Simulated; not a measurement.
# How long does CCSD(T) take for ZnHF?

ZnHF has 3 atoms, and is taken here with a charge of +1 and with spin multiplicity 2. A run at the CCSD(T)/def2-QZVPP level (187 basis functions) took 14 s, on one NVIDIA H100 GPU and 2 threads of an AMD EPYC 7R13 (Zen 3). Every run below took under a minute.

Neighbour distances: Zn–F 1.75 Å, Zn–H 1.51 Å. Single points, run with an electronic-structure code. Settings: unrestricted.

| Method | Basis | Energy (hartree) | Correlation energy (hartree) | Wall time | Hardware | Notes |
| --- | --- | --- | --- | --- | --- | --- |
| PBE-D4 | def2-TZVPP (109 functions) | −1879.09524 | – | 41 s | 2 threads, AMD EPYC 7R13 (Zen 3) |  |
| r²SCAN-D4 | def2-TZVPP (109 functions) | −1879.39748 | – | 40 s | 2 threads, AMD EPYC 7R13 (Zen 3) |  |
| B3LYP-D4 | def2-TZVPP (109 functions) | −1879.50092 | – | 44 s | 2 threads, AMD EPYC 7R13 (Zen 3) |  |
| PBE0-D4 | def2-TZVPP (109 functions) | −1879.10218 | – | 39 s | 2 threads, AMD EPYC 7R13 (Zen 3) |  |
| ωB97M-V | def2-TZVPP (109 functions) | −1879.31547 | – | 14 s | 2 threads, AMD EPYC 7R13 (Zen 3) |  |
| B2PLYP | def2-TZVPP (109 functions) | −1879.11550 | – | 10 s | 2 threads, AMD EPYC 7R13 (Zen 3) | 10 frozen orbitals |
| CCSD(T) | def2-TZVPP (109 functions) | −1878.17530 | −0.70709 | 12 s | 2 threads, AMD EPYC 7R13 (Zen 3) | 10 frozen orbitals |
| CCSD(T) | def2-QZVPP (187 functions) | −1878.28153 | −0.76324 | 14 s | 1 × NVIDIA H100 + 2 threads, AMD EPYC 7R13 (Zen 3) | 10 frozen orbitals |

No ratio to PBE-D4/def2-TZVPP is drawn for the higher levels, because of different hardware or settings or searches for a lower state.

The CCSD(T)/def2-QZVPP run was launched with `dft run in.yaml --threads 2 --pin off --events-out ev --progress --plain --max-ram 32768MiB --backend cuda --devices 0, --max-vram 18GiB`.

Times are wall-clock times, each measured once on a shared host, where other jobs can slow it. Other jobs may have used the GPU too. The program was a development build of December 2026, and later builds may differ in speed. Unless noted, its times include a search for a lower state from other starts. The results hold for the settings shown, and need not be converged.
